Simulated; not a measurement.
What HF and r²SCAN cost for CHF2OSi

CHF2OSi (SMILES F[Si]1(F)[CH]O1) has 6 atoms, and is taken here as neutral and with spin multiplicity 2. A run at the r²SCAN-D4/def2-SVP level (79 basis functions) took 3.9 s, on 1 thread of an Arm Neoverse V1. Every run below took under ten seconds.

Neighbour distances include: Si–F 1.58 Å, Si–O 1.68 Å, Si–C 1.79 Å, C–O 1.43 Å. Single points, computed with an electronic-structure code. Settings: unrestricted. Each run used 1 thread of an Arm Neoverse V1.

Method     Basis                    Energy (hartree)  Wall time  Notes
r²SCAN-D4  def2-SVP (79 functions)  −602.63900        3.9 s      no search from other starts
HF         STO-3G (30 functions)    −593.44169        0.24 s

No cost ratio is given, since the runs differ in settings.

The r²SCAN-D4/def2-SVP run was launched with:
    dft run input.yaml --threads 1 --pin off --max-ram 2610MiB --events-out events.jsonl --progress --plain --runs-dir runs

Times are wall-clock times, each measured once on a host shared with other jobs, which makes it rough. The program was a development build of December 2026, and later builds may differ in speed. Unless noted, its times include a search for a lower state from other starts. Results belong to these settings; their convergence is not shown here.
